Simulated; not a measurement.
What HF and r²SCAN cost for C4H9BGeSi

C4H9BGeSi (SMILES BC1=C[SiH2]C=[C]1[GeH3]) has 16 atoms, and is taken here as neutral and with spin multiplicity 1. A run at the r²SCAN-D4/def2-SVP level (165 basis functions) needed 7.2 s, on 2 threads of an Intel Xeon at 2.5 GHz (Skylake/Cascade Lake).

Neighbour distances include: Ge–C 1.95 Å, Si–C 1.88 to 1.89 Å, C–C 1.34 to 1.48 Å, B–C 1.54 Å. Single points, computed with an electronic-structure code. Each one ran with 2 threads of an Intel Xeon at 2.5 GHz (Skylake/Cascade Lake).

Method     Basis                     Energy (hartree)  HOMO–LUMO gap (eV)  Wall time  Notes
r²SCAN-D4  def2-SVP (165 functions)  −2548.47724       2.92                7.2 s      no search from other starts
HF         STO-3G (61 functions)     −2516.55856       –                   1.6 s

No ratio is drawn from the two times, since the runs differ in settings.

The r²SCAN-D4/def2-SVP run was launched with:
    dft run input.yaml --threads 2 --pin off --max-ram 5220MiB --events-out events.jsonl --progress --plain --runs-dir runs

Times are wall-clock times, each measured once on a host shared with other jobs, which makes it rough. The program was a development build of December 2026, and later builds may differ in speed. Unless noted, its times include a search for a lower state from other starts. The results hold for the settings shown, and need not be converged.
